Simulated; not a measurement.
MgSnO2: results and run times by method

The system is a crystal of composition MgSnO2. A run at the HSE06 level (4 atoms, 6×6×6 k mesh) needed 23 min, on 1 thread of an Intel Xeon at 2.7 GHz.

Cell: 4 atoms, space group I4mm, edges of 5.441 Å, angles of 138.3°, 138.3° and 60.4°, 17.63 Å³ per atom. Single points, computed with an electronic-structure code. Settings: no spin polarisation. Hardware for each run: 1 thread of an Intel Xeon at 2.7 GHz.

Method  Basis        k mesh    Gap (eV)  Pressure (GPa)  Largest force (eV/Å)  Wall time  Notes
PBE     PAW, 420 eV  10×10×10  1.82      –               –                     14 s       started from an earlier run; also analysis of states
r²SCAN  PAW, 500 eV  10×10×10  2.28      –               –                     23 s       started from an earlier run; also analysis of states
HSE06   PAW, 420 eV  6×6×6     2.82      −3.9            0.690                 23 min     also forces, stress, bands on a path, DOS, populations and fields on a grid

No ratio to PBE is drawn for r²SCAN or HSE06, since the runs differ in settings. The forces show that the atoms are well away from equilibrium.

The HSE06 run was launched with:
    dft run input.yaml --threads 1 --pin off --max-ram 2560MiB --backend cpu --events-out ev --progress --plain --runs-dir out

Times are wall-clock times, each measured once on a host shared with other jobs, which makes it rough. The program was a development build of December 2026, and later builds may differ in speed. Gaps are read on the k mesh, which can miss the band edges. The results hold for the settings shown, and need not be converged.
